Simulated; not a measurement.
# Timings for AsSe2: PBE, CCSD(T) and more

AsSe2 has 3 atoms, and is taken here as neutral and with spin multiplicity 2. A run at the CCSD(T)/def2-SVP level (96 basis functions) finished in 6.0 s, on 4 threads of an Arm Neoverse V1, building on an earlier run. Every run below took under ten seconds.

Neighbour distances: Se–Se 2.38 Å, As–Se 2.34 Å. Single points, run with an electronic-structure code. Settings: unrestricted; no search from other starts; started from an earlier run. Hardware for each run: 4 threads of an Arm Neoverse V1.

| Method | Basis | Energy (hartree) | Correlation energy (hartree) | Dipole (D) | Wall time | Notes |
| --- | --- | --- | --- | --- | --- | --- |
| BLYP-D4 | def2-TZVP (144 functions) | −7039.15660 | – | – | 2.0 s |  |
| PBE-D4 | def2-TZVP (144 functions) | −7037.97567 | – | – | 1.9 s |  |
| r²SCAN-D4 | def2-TZVP (144 functions) | −7038.98738 | – | 0.87 | 6.0 s | also forces |
| B3LYP-D4 | def2-TZVP (144 functions) | −7039.13100 | – | – | 3.8 s |  |
| CAM-B3LYP-D4 | def2-TZVP (144 functions) | −7039.37988 | – | – | 4.6 s |  |
| PBE0-D4 | def2-TZVP (144 functions) | −7038.18405 | – | – | 4.1 s |  |
| MP2 | def2-TZVP (144 functions) | −7034.69080 | −0.76768 | – | 4.0 s | 27 frozen orbitals |
| RPA@PBE | def2-TZVP (144 functions) | −7034.99946 | −1.13663 | – | 2.9 s | 27 frozen orbitals |
| CCSD(T) | def2-SVP (96 functions) | −7033.73418 | −0.69265 | – | 6.0 s | 27 frozen orbitals |

No ratio to PBE-D4/def2-TZVP is drawn for the higher levels, because of different settings or a start from an earlier run.

The CCSD(T)/def2-SVP run was launched with `dft run in.yaml --threads 4 --pin off --events-out ev --progress --plain --max-ram 3916MiB`.

Times are wall-clock times, each measured once on a host shared with other jobs, which makes it rough. The program was a development build of December 2026, and later builds may differ in speed. The results hold for the settings shown, and need not be converged.
